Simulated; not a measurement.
# Cd4S4 at 3 levels of theory: results, times and hardware

Cd4S4 has 8 atoms, and is taken here as neutral and with spin multiplicity 3, which need not be its ground state. A run at the HSE06-D4/def2-TZVPD level (344 basis functions) finished in 57 s, on 4 threads of an Arm Neoverse V1, building on an earlier run.

Neighbour distances: Cd–Cd 2.88 to 3.21 Å, Cd–S 2.32 to 2.83 Å, S–S 2.09 to 2.17 Å. No bond of normal length joins Cd3S4 and Cd, which come within 3.15 Å. Single points, computed with an electronic-structure code. Settings: def2-TZVPD (344 functions); unrestricted; no search from other starts; core potential. Each one ran with 4 threads of an Arm Neoverse V1.
- PBE-D4 (started from an earlier run): 28 s; energy −2263.37787 hartree
- HSE06-D4 (started from an earlier run): 57 s; energy −2263.40257 hartree
- PBE0-D4: 61 s; energy −2263.43348 hartree

No ratio to PBE-D4 is drawn for HSE06-D4 or PBE0-D4, because of different settings or a start from an earlier run.

The HSE06-D4 run was launched with `dft run in.yaml --threads 4 --pin off --events-out ev --progress --plain --max-ram 6963MiB`.

Each time is the wall time of a single run on a host shared with other jobs, which makes it rough. The program was a development build of December 2026, and later builds may differ in speed. The results hold for the settings shown, and need not be converged.
